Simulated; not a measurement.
# TiSnO4: results and run times by method

The system is a crystal of composition TiSnO4. A run at the HSE06 level (12 atoms, 4×4×2 k mesh) took 77 s, on one NVIDIA H100 GPU and 2 threads of an AMD EPYC 7R13 (Zen 3). Every run below took under five minutes.

Cell: 12 atoms, space group C2/m, edges of 5.739, 5.739 and 7.758 Å, angles of 109.4°, 109.4° and 39.2°, 12.59 Å³ per atom. Single points with forces, stress and bands on a path, computed with an electronic-structure code. Settings: no spin polarisation. Each one ran with one NVIDIA H100 GPU and 2 threads of an AMD EPYC 7R13 (Zen 3).
- PBE (plane waves to 420 eV with PAW; 8×8×4 mesh): 15 s; gap 3.03 eV, pressure 5.8 GPa, largest force 0.233 eV/Å
- r²SCAN (plane waves to 500 eV with PAW; 8×8×4 mesh): 17 s; gap 3.44 eV, pressure 0.0 GPa, largest force 0.004 eV/Å
- HSE06 (plane waves to 420 eV with PAW; 4×4×2 mesh): 77 s; gap 4.63 eV, pressure −1.9 GPa, largest force 0.183 eV/Å
- PBE0 (plane waves to 420 eV with PAW; 4×4×2 mesh; also fields on a grid): 76 s; gap 5.39 eV, pressure −2.0 GPa, largest force 0.184 eV/Å

No ratio to PBE is drawn for r²SCAN, HSE06 or PBE0, since the runs differ in settings.

Starting cell: 12 atoms, space group C2/m, edges of 5.824, 5.824 and 7.833 Å, angles of 109.3°, 109.3° and 38.9°, 13.02 Å³ per atom. Relaxation of cell and atoms, computed with an electronic-structure code. Settings: plane waves to 500 eV with PAW; a 6×6×4 k mesh; no spin polarisation. r²SCAN took 25 s on one NVIDIA H100 GPU and 2 threads of an AMD EPYC 7R13 (Zen 3). Result: relaxed volume 12.59 Å³/atom, gap 3.44 eV.

Each time is the wall time of a single run on a shared host, where other jobs can slow it. Other jobs may have used the GPU too. The program was a development build of December 2026, and later builds may differ in speed. Gaps are read on the k mesh, which can miss the band edges. The results hold for the settings shown, and need not be converged.
